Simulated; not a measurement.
# How long does HSE06 take for ZnAl2S4?

The system is a crystal of composition ZnAl2S4. A run at the HSE06 level (7 atoms, 4×4×4 k mesh) needed 2.1 min, on 4 threads of an Arm Neoverse V1. Every run below took under five minutes.

Cell: 7 atoms, space group I-4, edges of 6.395 Å, angles of 130.9°, 130.9° and 71.9°, 20.86 Å³ per atom. Single points with forces, stress and bands on a path, run with an electronic-structure code. Settings: no spin polarisation. Each one ran with 4 threads of an Arm Neoverse V1.
- PBE (plane waves to 420 eV with PAW; 8×8×8 mesh; also fields on a grid): 15 s; gap 3.18 eV, pressure 1.9 GPa, largest force 0.152 eV/Å
- r²SCAN (plane waves to 500 eV with PAW; 8×8×8 mesh): 21 s; gap 3.67 eV, pressure 0.0 GPa, largest force 0.006 eV/Å
- HSE06 (plane waves to 420 eV with PAW; 4×4×4 mesh): 2.1 min; gap 4.29 eV, pressure 0.4 GPa, largest force 0.103 eV/Å
- PBE0 (plane waves to 420 eV with PAW; 4×4×4 mesh): 2.3 min; gap 5.00 eV, pressure 0.3 GPa, largest force 0.097 eV/Å

No ratio to PBE is drawn for r²SCAN, HSE06 or PBE0, since the runs differ in settings.

Starting cell: 7 atoms, space group I-4, edges of 6.444 Å, angles of 130.9°, 130.9° and 72°, 21.38 Å³ per atom. Relaxation of cell and atoms, computed with an electronic-structure code. Settings: plane waves to 500 eV with PAW; a 6×6×6 k mesh; no spin polarisation. r²SCAN took 32 s on 4 threads of an Arm Neoverse V1. Result: relaxed volume 20.86 Å³/atom, gap 3.67 eV.

The HSE06 run was launched with `dft run input.yaml --threads 4 --pin off --max-ram 5529MiB --backend cpu --events-out ev --progress --plain --runs-dir out`.

Each time is the wall time of a single run on a shared host, where other jobs can slow it. The times of the program are those of a development build of December 2026. Gaps are read on the k mesh, which can miss the band edges. Results belong to these settings; their convergence is not shown here.
